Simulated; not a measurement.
# What PBEsol and r²SCAN cost for TiTaSb3

The system is a crystal of composition TiTaSb3. A relaxation of cell and atoms at the r²SCAN+rVV10 level (5 atoms, 8×8×8 k mesh) finished in 2.9 min, on 2 threads of an Arm Neoverse V2.

Starting cell: 5 atoms, space group R3m, edges of 10.238 Å, angles of 20°, 22.03 Å³ per atom. Relaxation of cell and atoms, computed with an electronic-structure code. Settings: plane waves to 500 eV with PAW; an 8×8×8 k mesh; no spin polarisation. r²SCAN+rVV10 took 2.9 min on 2 threads of an Arm Neoverse V2. Result: relaxed volume 23.07 Å³/atom, no gap.

Starting cell: 5 atoms, space group R3m, edges of 10.111 Å, angles of 23°, 27.73 Å³ per atom. Relaxation of cell and atoms, run with an electronic-structure code. Settings: plane waves to 420 eV with PAW; a 6×6×6 k mesh; no spin polarisation. PBEsol took 48 s on 2 threads of an Arm Neoverse V2. Result: relaxed volume 22.03 Å³/atom, no gap.

The r²SCAN+rVV10 run was launched with `dft run input.yaml --threads 2 --pin off --max-ram 2211MiB --backend cpu --events-out ev --progress --plain --runs-dir out`.

Times are wall-clock times, each measured once on a host shared with other jobs, which makes it rough. The times of the program are those of a development build of December 2026. Results belong to these settings; their convergence is not shown here.
